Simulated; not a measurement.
The cost of calculations on CH7N2O

CH7N2O (SMILES NC=[NH2+].O) has 11 atoms, and is taken here with a charge of +1 and with spin multiplicity 1. A run at the r²SCAN-D4/def2-SVP level (91 basis functions) took 0.64 s, on 2 threads of an Intel Xeon 6975P-C (Granite Rapids).

Neighbour distances: C–N 1.30 Å, O–H 0.96 Å, N–H 1.01 Å, C–H 1.08 Å. No bond of normal length joins CH5N2 and H2O, which come within 2.53 Å. Single points, computed with an electronic-structure code. Each run used 2 threads of an Intel Xeon 6975P-C (Granite Rapids).

Method     Basis                    Energy (hartree)  Wall time  Notes
r²SCAN-D4  def2-SVP (91 functions)  −226.52633        0.64 s     no search from other starts
HF         STO-3G (27 functions)    −222.58601        0.08 s

No ratio is drawn from the two times, since the runs differ in settings.

The r²SCAN-D4/def2-SVP run was launched with:
    dft run input.yaml --threads 2 --pin off --max-ram 4350MiB --events-out events.jsonl --progress --plain --runs-dir runs

Times are wall-clock times, each measured once on a host shared with other jobs, which makes it rough. The times of the program are those of a development build of December 2026. Unless noted, its times include a search for a lower state from other starts. The results hold for the settings shown, and need not be converged.
